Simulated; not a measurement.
# Timings for CBNZn: HF and r²SCAN

CBNZn has 4 atoms, and is taken here as neutral and with spin multiplicity 3, which need not be its ground state. A run at the r²SCAN-D4/def2-SVP level (73 basis functions) took 3.6 s, on 1 thread of an Arm Neoverse V1.

Neighbour distances: Zn–N 2.03 Å, C–N 1.21 Å, B–C 1.40 Å. Single points, run with an electronic-structure code. Settings: unrestricted. Each one ran with 1 thread of an Arm Neoverse V1.
- r²SCAN-D4 (def2-SVP, 73 functions; no search from other starts): 3.6 s; energy −1896.49331 hartree
- HF (STO-3G, 33 functions): 10 s; energy −1872.80881 hartree

No ratio is drawn from the two times, since the runs differ in settings. ⟨S²⟩ of the unrestricted determinant reaches 4.09, against 2.00 for a pure spin state.

The r²SCAN-D4/def2-SVP run was launched with `dft run input.yaml --threads 1 --pin off --max-ram 2610MiB --events-out events.jsonl --progress --plain --runs-dir runs`.

Each time is the wall time of a single run on a host shared with other jobs, which makes it rough. The program was a development build of December 2026, and later builds may differ in speed. Unless noted, its times include a search for a lower state from other starts. The results hold for the settings shown, and need not be converged.
